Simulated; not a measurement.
# Al2 at 12 levels of theory: results, times and hardware

Al2 has 2 atoms, and is taken here with a charge of −1 and with spin multiplicity 2. A run at the full CI/aug-cc-pVDZ level (54 basis functions) took 2.8 min, on one NVIDIA H100 GPU and 5 threads of an AMD EPYC 7R13 (Zen 3). Every run below took under five minutes.

Neighbour distances: Al–Al 2.54 Å. Single points, run with an electronic-structure code.

| Method | Basis | Energy (hartree) | Correlation energy (hartree) | Wall time | Hardware | Notes |
| --- | --- | --- | --- | --- | --- | --- |
| PBE | aug-cc-pVTZ (100 functions) | −484.56896 | – | 18 s | 1 × NVIDIA H100 + 2 threads, AMD EPYC 7R13 (Zen 3) | unrestricted |
| B97M-V | aug-cc-pVTZ (100 functions) | −484.71546 | – | 23 s | 1 × NVIDIA H100 + 2 threads, AMD EPYC 7R13 (Zen 3) | unrestricted |
| r²SCAN | aug-cc-pVTZ (100 functions) | −484.78421 | – | 16 s | 1 × NVIDIA H100 + 2 threads, AMD EPYC 7R13 (Zen 3) | unrestricted |
| HF | aug-cc-pVTZ (100 functions) | −483.81694 | – | 12 s | 1 thread, AMD EPYC 7R13 (Zen 3) | unrestricted |
| B3LYP | aug-cc-pVTZ (100 functions) | −484.87371 | – | 20 s | 1 × NVIDIA H100 + 2 threads, AMD EPYC 7R13 (Zen 3) | unrestricted |
| PBE0 | aug-cc-pVTZ (100 functions) | −484.61089 | – | 6.0 s | 1 × NVIDIA H100 + 2 threads, AMD EPYC 7R13 (Zen 3) | unrestricted |
| ωB97M-V | aug-cc-pVTZ (100 functions) | −484.79129 | – | 10 s | 1 × NVIDIA H100 + 2 threads, AMD EPYC 7R13 (Zen 3) | unrestricted |
| B2PLYP | aug-cc-pVTZ (100 functions) | −484.59411 | – | 6.0 s | 1 × NVIDIA H100 + 2 threads, AMD EPYC 7R13 (Zen 3) | 10 frozen orbitals; unrestricted |
| RPA@PBE | aug-cc-pVTZ (100 functions) | −484.05264 | −0.25657 | 8.0 s | 1 × NVIDIA H100 + 2 threads, AMD EPYC 7R13 (Zen 3) | 10 frozen orbitals; unrestricted |
| full CI | aug-cc-pVDZ (54 functions) | −483.92454 | – | 2.8 min | 1 × NVIDIA H100 + 5 threads, AMD EPYC 7R13 (Zen 3) | 10 frozen orbitals; restricted open-shell |

No ratio to PBE/aug-cc-pVTZ is drawn for the higher levels, because of different hardware or settings or searches for a lower state. The highest filled level lies above zero in at least one run, where the extra charge is then held only by the finite basis. ⟨S²⟩ of the unrestricted determinant reaches 1.98, against 0.75 for a pure spin state.

Another geometry was used too. Neighbour distances: Al–Al 2.55 Å. Single points, computed with an electronic-structure code. Each one ran with 1 thread of an AMD EPYC 7R43 (Zen 3).

| Method | Basis | Energy (hartree) | Correlation energy (hartree) | Wall time | Notes |
| --- | --- | --- | --- | --- | --- |
| PBE | aug-cc-pVDZ (54 functions) | −484.55523 | – | 16 s | unrestricted |
| MP2 | def2-mTZVP (44 functions) | −483.98135 | −0.22600 | 3.4 s | no frozen orbitals; restricted open-shell; also forces |
| CCSD | 6-31G* (38 functions) | −483.85302 | −0.13735 | 0.51 s | 10 frozen orbitals; restricted open-shell; no search from other starts |

No ratio to PBE/aug-cc-pVDZ is drawn for MP2/def2-mTZVP or CCSD/6-31G*, since the runs differ in settings. The highest filled level lies above zero in at least one run, where the extra charge is then held only by the finite basis. ⟨S²⟩ of the unrestricted determinant reaches 1.77, against 0.75 for a pure spin state.

The full CI/aug-cc-pVDZ run was launched with `dft run in.yaml --threads 5 --pin off --events-out ev --progress --plain --max-ram 82944MiB --backend cuda --devices 0, --max-vram 75GiB`.

Times are wall-clock times, each measured once on a shared host, where other jobs can slow it. Other jobs may have used the GPU too. The program was a development build of December 2026, and later builds may differ in speed. Unless noted, its times include a search for a lower state from other starts. Results belong to these settings; their convergence is not shown here.
